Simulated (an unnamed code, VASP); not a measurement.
What r²SCAN cost for Ba2AuAs

The system is a crystal of composition Ba2AuAs. A relaxation of cell and atoms at the r²SCAN level (4 atoms, 6×6×6 k mesh) needed 34 s in the unnamed code, on 1 thread of an Arm Neoverse V1.

Starting cell: 4 atoms, space group Fm-3m, edges of 5.673 Å, angles of 60°, 32.28 Å³ per atom. Relaxation of cell and atoms, run with the unnamed code. Settings: plane waves to 500 eV with PAW; a 6×6×6 k mesh; no spin polarisation. r²SCAN took 34 s on 1 thread of an Arm Neoverse V1. Result: relaxed volume 31.79 Å³/atom, gap 1.15 eV.

The cell is the same as at the start above. Single point, computed with VASP 6.6.1. Settings: plane waves to 500 eV with PAW (As, Au, Ba_sv); a 4×4×4 k mesh; no spin polarisation; PBE. Result: gap 0.59 eV, pressure 0.6 GPa.

The r²SCAN run was launched with:
    dft run input.yaml --threads 1 --pin off --max-ram 2560MiB --backend cpu --events-out ev --progress --plain --runs-dir out

Each time is the wall time of a single run on a shared host, where other jobs can slow it. The times of the unnamed code are those of a development build of December 2026. Gaps are read on the k mesh, which can miss the band edges. Results belong to these settings; their convergence is not shown here.
